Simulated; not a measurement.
# How long does CCSD(T) take for AlH2SeOCl?

AlH2SeOCl has 6 atoms, and is taken here as neutral and with spin multiplicity 1. A run at the CCSD(T)/def2-TZVP level (165 basis functions) finished in 15 s, on 2 threads of an Intel Xeon 6975P-C (Granite Rapids). Every run below took under a minute.

Neighbour distances: Al–Se 2.15 Å, Al–Cl 2.10 Å, Al–O 1.95 Å, O–H 0.97 Å. Single points, run with an electronic-structure code. Each one ran with 2 threads of an Intel Xeon 6975P-C (Granite Rapids).

| Method | Basis | Energy (hartree) | Correlation energy (hartree) | HOMO–LUMO gap (eV) | Dipole (D) | Wall time | Notes |
| --- | --- | --- | --- | --- | --- | --- | --- |
| PBE0 | def2-TZVPD (204 functions) | −3180.17690 | – | 4.53 | 6.70 | 4.5 s | also forces |
| CCSD(T) | def2-TZVP (165 functions) | −3178.30908 | −0.82172 | – | – | 15 s | 20 frozen orbitals |

No cost ratio is given, since the runs differ in settings.

Another geometry was used too. Neighbour distances: Al–Se 2.20 Å, Al–Cl 2.03 Å, Al–O 1.99 Å, O–H 0.97 Å. Single point, run with an electronic-structure code. Settings: def2-SVP (92 functions); no search from other starts. r²SCAN-D4 took 0.86 s on 2 threads of an Intel Xeon 6975P-C (Granite Rapids). Result: energy −3180.07513 hartree, HOMO–LUMO gap 3.73 eV.

The CCSD(T)/def2-TZVP run was launched with `dft run input.yaml --threads 2 --pin off --max-ram 4350MiB --events-out events.jsonl --progress --plain --runs-dir runs`.

Each time is the wall time of a single run on a shared host, where other jobs can slow it. The program was a development build of December 2026, and later builds may differ in speed. Unless noted, its times include a search for a lower state from other starts. Results belong to these settings; their convergence is not shown here.
